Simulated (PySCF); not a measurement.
RaH2 at 2 levels of theory: results, times and hardware

RaH2 has 3 atoms, and is taken here as neutral and with spin multiplicity 1. A run at the M06-L level (50 basis functions) needed 0.90 s in PySCF, on 2 threads of an Arm Neoverse V1, building on an earlier run. Every run below took under ten seconds.

Neighbour distances: Ra–H 2.36 Å. Single points with forces, run with PySCF 2.14.0. Settings: Ra CRENBL with ECP78, H def2-SVP (50 functions); density fitting; started from an earlier run. Each run used 2 threads of an Arm Neoverse V1.

Method  Energy (hartree)  HOMO–LUMO gap (eV)  Dipole (D)  Wall time
BLYP    −25.16600         1.95                7.11        0.60 s
M06-L   −25.19089         2.86                8.06        0.90 s

No ratio is drawn from the two times, because of a start from an earlier run.

The M06-L run was launched with:
    OMP_NUM_THREADS=2 python run.py

Times are wall-clock times, each measured once on a shared host, where other jobs can slow it. Results belong to these settings; their convergence is not shown here.
